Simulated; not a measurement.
Timings for SnHBr2F: HF and MP2

SnHBr2F (SMILES [F][SnH]([Br])[Br]) has 5 atoms, and is taken here as neutral and with spin multiplicity 3, which need not be its ground state. A run at the MP2/def2-SVP level (109 basis functions) took 2.3 min, on 1 thread of an Arm Neoverse V1. Every run below took under five minutes.

Neighbour distances: Sn–Br 2.44 Å, Sn–F 1.90 Å, Sn–H 1.69 Å. Single points, run with an electronic-structure code. Settings: def2-SVP (109 functions); unrestricted; core potential. Each run used 1 thread of an Arm Neoverse V1.

Method  Energy (hartree)  Correlation energy (hartree)  Wall time  Notes
HF      −5457.40268       –                             1.9 min
MP2     −5458.13779       −0.73511                      2.3 min    23 frozen orbitals

No ratio is drawn from the two times, because of searches for a lower state.

The MP2 run was launched with:
    dft run run.yaml --threads 1 --pin off --max-ram 2610MiB --events-out events.jsonl --progress --plain --runs-dir runs

Each time is the wall time of a single run on a host shared with other jobs, which makes it rough. The times of the program are those of a development build of December 2026. Unless noted, its times include a search for a lower state from other starts. The results hold for the settings shown, and need not be converged.
